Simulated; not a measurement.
# C3H8LiSi: results and run times by method

C3H8LiSi has 13 atoms, and is taken here with a charge of +1 and with spin multiplicity 1. A run at the r²SCAN-D4/def2-SVP level (109 basis functions) finished in 4.2 s, on 2 threads of an Arm Neoverse N1. Every run below took under ten seconds.

Neighbour distances include: Si–C 1.92 to 1.95 Å, C–C 1.54 to 1.55 Å, Li–C 2.26 to 2.43 Å, Si–H 1.46 Å. Single points, computed with an electronic-structure code. Each one ran with 2 threads of an Arm Neoverse N1.

| Method | Basis | Energy (hartree) | Wall time | Notes |
| --- | --- | --- | --- | --- |
| r²SCAN-D4 | def2-SVP (109 functions) | −415.62482 | 4.2 s | no search from other starts |
| HF | STO-3G (37 functions) | −409.66255 | 0.30 s |  |

No ratio is drawn from the two times, since the runs differ in settings.

The r²SCAN-D4/def2-SVP run was launched with `dft run input.yaml --threads 2 --pin off --max-ram 4350MiB --events-out events.jsonl --progress --plain --runs-dir runs`.

Each time is the wall time of a single run on a shared host, where other jobs can slow it. The times of the program are those of a development build of December 2026. Unless noted, its times include a search for a lower state from other starts. Results belong to these settings; their convergence is not shown here.
